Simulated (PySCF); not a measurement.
What PBE and PBE0 cost for C3N3Pr

C3N3Pr has 7 atoms, and is taken here as neutral and with spin multiplicity 1. A run at the PBE0 level (117 basis functions) finished in 6.4 s in PySCF, on 2 threads of an Arm Neoverse V1, building on an earlier run. Every run below took under ten seconds.

Neighbour distances: Pr–C 2.46 Å, C–N 1.17 Å. Single points with forces, computed with PySCF 2.14.0. Settings: Pr lcecp-1-SVP with ECP48, C def2-SVP, N def2-SVP (117 functions); density fitting; 2 f electrons in the core, outside the multiplicity; started from an earlier run. Hardware for each run: 2 threads of an Arm Neoverse V1.

Method  Energy (hartree)  HOMO–LUMO gap (eV)  Wall time
BLYP    −311.13387        3.42                6.7 s
PBE     −310.90274        3.54                6.8 s
HF      −309.19957        11.57               3.7 s
PBE0    −310.87401        5.90                6.4 s

No ratio to PBE is drawn for PBE0, because of a start from an earlier run.

The PBE0 run was launched with:
    OMP_NUM_THREADS=2 python run.py

Times are wall-clock times, each measured once on a shared host, where other jobs can slow it. The results hold for the settings shown, and need not be converged.
